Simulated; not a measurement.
# SiNH3OBrF at 3 levels of theory: results, times and hardware

SiNH3OBrF has 8 atoms, and is taken here with a charge of −1 and with spin multiplicity 2. A run at the PBE0-D4/def2-mTZVPP level (150 basis functions) needed 3.1 s, on 4 threads of an Arm Neoverse V1.

Neighbour distances include: Si–Br 2.20 Å, Si–F 1.59 Å, Si–O 1.62 Å, Si–N 1.69 Å. Single points, run with an electronic-structure code. Each run used 4 threads of an Arm Neoverse V1.

| Method | Basis | Energy (hartree) | Wall time | Notes |
| --- | --- | --- | --- | --- |
| PBE-D3(BJ) | x2c-TZVPPall (225 functions) | −3127.71172 | 3.4 s | restricted open-shell; no search from other starts; also forces |
| PBEsol-D4 | x2c-TZVPPall (225 functions) | −3124.66920 | 5.5 s | unrestricted |
| PBE0-D4 | def2-mTZVPP (150 functions) | −3094.84920 | 3.1 s | unrestricted; no search from other starts |

No ratio to PBE-D3(BJ)/x2c-TZVPPall is drawn for PBE0-D4/def2-mTZVPP, since the runs differ in settings.

The PBE0-D4/def2-mTZVPP run was launched with `dft run in.yaml --threads 4 --pin off --events-out ev --progress --plain --max-ram 10444MiB`.

Each time is the wall time of a single run on a host shared with other jobs, which makes it rough. The program was a development build of December 2026, and later builds may differ in speed. Unless noted, its times include a search for a lower state from other starts. Results belong to these settings; their convergence is not shown here.
